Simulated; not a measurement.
# How long does HSE06 take for Al48SiO71?

The system is a supercell of composition Al48SiO71. A run at the HSE06 level (120 atoms, 1×1×1 shifted k mesh) took 23 s, on one NVIDIA GB200 GPU and 8 threads of an Arm Neoverse V2.

Cell: 120 atoms, edges of 9.548, 9.548 and 13.014 Å, angles of 90°, 90° and 120°, 8.56 Å³ per atom. Single point with forces, populations and analysis of states, run with an electronic-structure code. Settings: plane waves to 420 eV with PAW; a 1×1×1 shifted k mesh; no spin polarisation; symmetry off. HSE06 took 23 s on one NVIDIA GB200 GPU and 8 threads of an Arm Neoverse V2. Result: gap 2.44 eV, largest force 0.157 eV/Å.

Starting cell: 120 atoms, edges of 9.548, 9.548 and 13.014 Å, angles of 90°, 90° and 120°, 8.56 Å³ per atom. Its atoms' positions may differ from those above. Relaxation of the atoms, run with an electronic-structure code. Further output: populations. Settings: plane waves to 420 eV with PAW; a 1×1×1 shifted k mesh; no spin polarisation; symmetry off. PBEsol took 9.0 s on one NVIDIA GB200 GPU and 8 threads of an Arm Neoverse V2. Result: gap 1.26 eV.

The HSE06 run was launched with `dft run in.yaml --threads 8 --pin off --max-ram 118750MiB --runs-dir r --events-out ev --progress --plain --backend cuda --devices 0, --max-vram 170GiB`.

Times are wall-clock times, each measured once on a host shared with other jobs, which makes it rough. Other jobs may have used the GPU too. The times of the program are those of a development build of December 2026. Gaps lie between the cell's highest filled and lowest empty level on the k mesh. The 1×1×1 mesh is coarse, and a denser one would cost more. The results hold for the settings shown, and need not be converged.
